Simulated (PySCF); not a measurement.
What ωB97X-D and PBE0 cost for C5H7F3OSi

C5H7F3OSi (SMILES FC(F)(F)OC1C=CC[SiH2]1) has 17 atoms, and is taken here as neutral and with spin multiplicity 1. An NMR calculation at the PBE0/pcSseg-1 level (212 basis functions) needed 34 s in PySCF, on 1 thread of an Intel Xeon 6975P-C (Granite Rapids). Every run below took under a minute.

Neighbour distances include: Si–C 1.90 to 1.93 Å, C–F 1.32 to 1.35 Å, C–O 1.33 to 1.44 Å, C–C 1.34 to 1.51 Å. NMR calculations, run with PySCF 2.14.0 (with in-house routines). Settings: pcSseg-1 (212 functions); density fitting. Hardware for each run: 1 thread of an Intel Xeon 6975P-C (Granite Rapids).

Method   Mean C shielding (ppm)  Mean H shielding (ppm)  HOMO–LUMO gap (eV)  Wall time  Notes
PBE0     84.1                    26.92                   7.42                34 s       continuum solvent, chloroform; also field gradients
ωB97X-D  84.8                    27.20                   11.09               39 s

No ratio is drawn from the two times, since the runs differ in settings.

Each time is the wall time of a single run on a host shared with other jobs, which makes it rough. The results hold for the settings shown, and need not be converged.
